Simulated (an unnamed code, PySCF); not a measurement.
# Timings for HfH2SOClF: PBE, CCSD(T) and more

HfH2SOClF (SMILES [OH][Hf]([F])([SH])[Cl]) has 7 atoms, and is taken here as neutral and with spin multiplicity 1. A run at the CCSD(T)/def2-TZVPP level (230 basis functions) took 4.8 s in the unnamed code, on one NVIDIA H100 GPU and 2 threads of an AMD EPYC 7R13 (Zen 3).

Neighbour distances include: Hf–Cl 2.35 Å, Hf–S 2.44 Å, Hf–F 1.90 Å, Hf–O 1.89 Å. Single points, run with the unnamed code. Settings: core potential.

| Method | Basis | Energy (hartree) | Correlation energy (hartree) | HOMO–LUMO gap (eV) | Dipole (D) | Wall time | Hardware | Notes |
| --- | --- | --- | --- | --- | --- | --- | --- | --- |
| PBE-D4 | def2-TZVPP (230 functions) | −1082.58384 | – | 4.64 | 3.26 | 3.5 s | 2 threads, AMD EPYC 7R13 (Zen 3) | also forces |
| r²SCAN-D4 | def2-TZVPP (230 functions) | −1082.98476 | – | 5.14 | 3.34 | 7.0 s | 2 threads, AMD EPYC 7R13 (Zen 3) | also forces |
| B3LYP-D4 | def2-TZVPP (230 functions) | −1083.14997 | – | 6.21 | 3.28 | 7.0 s | 2 threads, AMD EPYC 7R13 (Zen 3) | also forces |
| PBE0-D4 | def2-TZVPP (230 functions) | −1082.61476 | – | 6.71 | – | 4.4 s | 2 threads, AMD EPYC 7R13 (Zen 3) |  |
| ωB97M-V | def2-TZVPP (230 functions) | −1082.92178 | – | 10.68 | 3.32 | 18 s | 2 threads, AMD EPYC 7R13 (Zen 3) | also forces |
| B2PLYP | def2-TZVPP (230 functions) | −1082.63382 | – | – | – | 8.5 s | 2 threads, AMD EPYC 7R13 (Zen 3) | 12 frozen orbitals |
| MP2 | def2-QZVPP (395 functions) | −1081.72822 | −1.30421 | – | – | 3.4 s | 1 × NVIDIA H100 + 2 threads, AMD EPYC 7R13 (Zen 3) | 12 frozen orbitals |
| CCSD(T) | def2-TZVPP (230 functions) | −1081.64101 | −1.24981 | – | – | 4.8 s | 1 × NVIDIA H100 + 2 threads, AMD EPYC 7R13 (Zen 3) | 12 frozen orbitals |

At the same numerical settings on the same kind of machine, r²SCAN-D4/def2-TZVPP took about 2.0 times as long as PBE-D4/def2-TZVPP, and B3LYP-D4/def2-TZVPP about 2.0 times. No ratio to PBE-D4/def2-TZVPP is drawn for the other higher levels, because of different hardware or settings or possibly different loads on the hosts. A busy host probably lengthened the runs of MP2/def2-QZVPP and CCSD(T)/def2-TZVPP.

Another geometry was used too. Neighbour distances include: Hf–Cl 2.35 Å, Hf–S 2.45 Å, Hf–F 1.90 Å, Hf–O 1.89 Å. Single points, computed with PySCF 2.14.0. Settings: core potential. Each run used 1 thread of an Intel Xeon at 2.7 GHz.

| Method | Basis | Energy (hartree) | Correlation energy (hartree) | HOMO–LUMO gap (eV) | Dipole (D) | Notes |
| --- | --- | --- | --- | --- | --- | --- |
| BLYP | def2-SVP (106 functions) | −1082.51351 | – | 4.59 | 3.48 | also forces |
| HF | def2-SVP (106 functions) | −1079.85354 | – | 12.42 | 3.80 | also forces |
| PBE0 | def2-SVP (106 functions) | −1082.08113 | – | 6.73 | 3.70 | also forces |
| MP2 | def2-SVPD (151 functions) | −1080.80336 | −0.92342 | – | – | 12 frozen orbitals; also forces |
| CCSD(T) | def2-SVP (106 functions) | −1080.76229 | −0.90875 | – | – | 12 frozen orbitals |

The CCSD(T)/def2-TZVPP run was launched with `dft run in.yaml --threads 2 --pin off --events-out ev --progress --plain --max-ram 22528MiB --backend cuda --devices 0, --max-vram 18GiB`.

Times are wall-clock times, each measured once on a host shared with other jobs, which makes it rough. Other jobs may have used the GPU too. The unnamed code was a development build of December 2026, and later builds may differ in speed. Unless noted, its times include a search for a lower state from other starts. Results belong to these settings; their convergence is not shown here.
